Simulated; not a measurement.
How long does r²SCAN take for AlSiH4OClF?

AlSiH4OClF has 9 atoms, and is taken here with a charge of +1 and with spin multiplicity 1. A run at the r²SCAN-D4/def2-SVP level (102 basis functions) finished in 6.9 s, on 1 thread of an Intel Xeon at 2.5 GHz (Skylake/Cascade Lake). Every run below took under ten seconds.

Neighbour distances include: Al–Cl 2.19 Å, Al–F 1.64 Å, Si–O 1.52 Å, Al–O 1.82 Å. No bond of normal length joins AlSiH2OClF, H and H, which come within 0.81 Å. Single points, run with an electronic-structure code. Each run used 1 thread of an Intel Xeon at 2.5 GHz (Skylake/Cascade Lake).

Method     Basis                     Energy (hartree)  HOMO–LUMO gap (eV)  Wall time  Notes
r²SCAN-D4  def2-SVP (102 functions)  −1168.79887       3.92                6.9 s      no search from other starts
HF         STO-3G (41 functions)     −1153.29200       –                   1.4 s

No ratio is drawn from the two times, since the runs differ in settings.

The r²SCAN-D4/def2-SVP run was launched with:
    dft run input.yaml --threads 1 --pin off --max-ram 2610MiB --events-out events.jsonl --progress --plain --runs-dir runs

Times are wall-clock times, each measured once on a shared host, where other jobs can slow it. The program was a development build of December 2026, and later builds may differ in speed. Unless noted, its times include a search for a lower state from other starts. Results belong to these settings; their convergence is not shown here.
